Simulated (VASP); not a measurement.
# ZrF at 2 levels of theory: results, times and hardware

The system is a crystal of composition ZrF. A run at the r²SCAN level (2 atoms, 13×13×13 k mesh) finished in 6.9 min in VASP, with 1 MPI rank on an Intel Xeon Platinum 8259CL (Cascade Lake). Every run below took under ten minutes.

Starting cell: 2 atoms, space group Fm-3m, edges of 3.475 Å, angles of 60°, 14.83 Å³ per atom. Relaxation of cell and atoms, computed with VASP 6.6.1. Settings: plane waves to 600 eV with PAW (F, Zr_sv); a 20×20×20 k mesh; no spin polarisation. PBE took 1.7 min with 1 MPI rank on an Intel Xeon Platinum 8481C (Sapphire Rapids). Result: relaxed volume 14.92 Å³/atom, no gap.

Another cell: 2 atoms, space group Fm-3m, edges of 3.189 Å, angles of 60°, 11.47 Å³ per atom. Single point with fields on a grid, run with VASP 6.6.1. Settings: plane waves to 660 eV with PAW (F, Zr_sv); a 13×13×13 k mesh; no spin polarisation. r²SCAN took 6.9 min with 1 MPI rank on an Intel Xeon Platinum 8259CL (Cascade Lake). Result: no gap, pressure 41.0 GPa.

The time of r²SCAN includes a first step with PBE, which took 74 s.

Each step of the r²SCAN run was launched with `mpirun -np 1 vasp_std > vasp.out`.

Times are wall-clock times, each measured once on a host shared with other jobs, which makes it rough. Results belong to these settings; their convergence is not shown here.
